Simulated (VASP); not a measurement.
# Timings for In4O6: PBE and r²SCAN

The system is a disordered cell of composition In4O6. A run at the r²SCAN level (10 atoms, 3×4×4 shifted k mesh) finished in 9.8 min in VASP, with 1 MPI rank on an AMD EPYC 9R45 (Zen 5).

Starting cell: 10 atoms, edges of 5.172, 5.714 and 5.260 Å, angles of 87°, 82.2° and 92.5°, 15.36 Å³ per atom. Relaxation of cell and atoms, computed with VASP 6.6.1. Settings: plane waves to 600 eV with PAW (In_d, O); a 3×2×3 shifted k mesh; no spin polarisation; symmetry off. PBE took 81 min with 1 MPI rank on an Intel Xeon. Result: relaxed volume 15.60 Å³/atom, gap 1.49 eV.

Another structure of this composition: 10 atoms, edges of 5.891, 5.663 and 4.499 Å, angles of 93.1°, 93° and 74.9°, 14.46 Å³ per atom. Single point with forces and stress, run with VASP 6.6.1. Settings: plane waves to 520 eV with PAW (In_d, O); a 3×4×4 shifted k mesh; no spin polarisation. r²SCAN took 9.8 min with 1 MPI rank on an AMD EPYC 9R45 (Zen 5). Result: gap 0.05 eV, pressure −1.0 GPa, largest force 3.106 eV/Å.

The forces show that the atoms are well away from equilibrium. The time of r²SCAN includes a first step with PBE, which took 2.2 min.

Each step of the r²SCAN run was launched with `mpirun -np 1 vasp_std > vasp.out`.

Times are wall-clock times, each measured once on a host shared with other jobs, which makes it rough. Gaps lie between the cell's highest filled and lowest empty level on the k mesh. Results belong to these settings; their convergence is not shown here.
